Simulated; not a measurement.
# C9H8BiF3NO2: results and run times by method

C9H8BiF3NO2 (SMILES CC1=CC(c2ccc[nH]2)=[O+][Bi]([C](F)(F)F)[O]1) has 24 atoms, and is taken here with a charge of +1 and with spin multiplicity 1. A run at the PBE0-D4/def2-TZVP level (563 basis functions) needed 19 s, on 8 threads of an AMD EPYC 7R43 (Zen 3).

Neighbour distances include: Bi–O 2.14 Å, C–Bi 2.37 Å, C–F 1.33 to 1.34 Å, C–O 1.32 Å. Single point, run with an electronic-structure code. Settings: def2-TZVP (563 functions); core potential. PBE0-D4 took 19 s on 8 threads of an AMD EPYC 7R43 (Zen 3). Result: energy −1066.38697 hartree.

Another geometry was used too. Neighbour distances include: Bi–O 2.10 to 2.11 Å, C–Bi 2.40 Å, C–F 1.34 to 1.35 Å, C–O 1.31 to 1.33 Å. Single point, run with an electronic-structure code. Settings: def2-SVP (276 functions); no search from other starts; core potential. r²SCAN-D4 took 5.4 s on 8 threads of an AMD EPYC 7R43 (Zen 3). Result: energy −1065.96841 hartree, HOMO–LUMO gap 2.42 eV.

The PBE0-D4/def2-TZVP run was launched with `dft run input.yaml --threads 8 --pin off --max-ram 27840MiB --events-out events.jsonl --progress --plain --runs-dir runs`.

Times are wall-clock times, each measured once on a shared host, where other jobs can slow it. The program was a development build of December 2026, and later builds may differ in speed. Unless noted, its times include a search for a lower state from other starts. Results belong to these settings; their convergence is not shown here.
